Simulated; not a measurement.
# Timings for Ge6As8: PBE and HSE06

The system is an interface cell of composition Ge6As8. A run at the HSE06 level (14 atoms, 3×3×1 k mesh) took 4.6 min, on 4 threads of an AMD EPYC 9R45 (Zen 5). Every run below took under ten minutes.

Cell: 14 atoms, edges of 7.053, 7.053 and 20.280 Å, angles of 90°, 90° and 120°. Single points with fields on a grid, computed with an electronic-structure code. Each run used 4 threads of an AMD EPYC 9R45 (Zen 5).

| Method | Basis | k mesh | Gap (eV) | Largest force (eV/Å) | Wall time | Notes |
| --- | --- | --- | --- | --- | --- | --- |
| PBE+SOC | fully relativistic PAW, 420 eV | 6×6×1 | 0.20 | 0.084 | 5.3 min | noncollinear spin; also forces |
| HSE06 | PAW (an earlier set), 420 eV | 3×3×1 | 0.37 | – | 4.6 min | no spin polarisation |

No cost ratio is given, since the runs differ in settings.

The HSE06 run was launched with `dft run input.yaml --threads 4 --pin off --max-ram 10240MiB --backend cpu --events-out ev --progress --plain --runs-dir out`.

Times are wall-clock times, each measured once on a host shared with other jobs, which makes it rough. The times of the program are those of a development build of December 2026. With spin, its times can include a search for a lower state. Gaps lie between the cell's highest filled and lowest empty level on the k mesh. Results belong to these settings; their convergence is not shown here.
